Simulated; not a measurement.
# The cost of calculations on MoF3

The system is a crystal of composition MoF3. A relaxation of cell and atoms at the r²SCAN+SOC level (4 atoms, 6×6×6 k mesh) took 5.3 min, on 2 threads of an Arm Neoverse V1, building on an earlier run.

Starting cell: 4 atoms, space group Pm-3m, edges of 3.865 Å, angles of 90°, 14.44 Å³ per atom. Relaxation of cell and atoms, run with an electronic-structure code. Further output: DOS, Bader charges, populations and fields on a grid. Settings: plane waves to 500 eV with fully relativistic PAW; a 6×6×6 k mesh; noncollinear spin; started from an earlier run. r²SCAN+SOC took 5.3 min on 2 threads of an Arm Neoverse V1. Result: relaxed volume 17.28 Å³/atom, gap 1.18 eV.

Starting cell: 4 atoms, space group Pm-3m, edges of 3.957 Å, angles of 90°, 15.49 Å³ per atom. Relaxation of cell and atoms, computed with an electronic-structure code. Further output: populations. Settings: plane waves to 420 eV with PAW; a 10×10×10 k mesh; spin-polarised. PBEsol took 38 s on 1 thread of an Intel Xeon 6975P-C (Granite Rapids). Result: relaxed volume 16.99 Å³/atom, gap 0.21 eV, net moment 3.00 μB.

The r²SCAN+SOC run was launched with `dft run input.yaml --threads 2 --pin off --max-ram 3584MiB --backend cpu --events-out ev --progress --plain --runs-dir out`.

Times are wall-clock times, each measured once on a host shared with other jobs, which makes it rough. The times of the program are those of a development build of December 2026. With spin, its times can include a search for a lower state. Gaps are read on the k mesh, which can miss the band edges. Results belong to these settings; their convergence is not shown here.
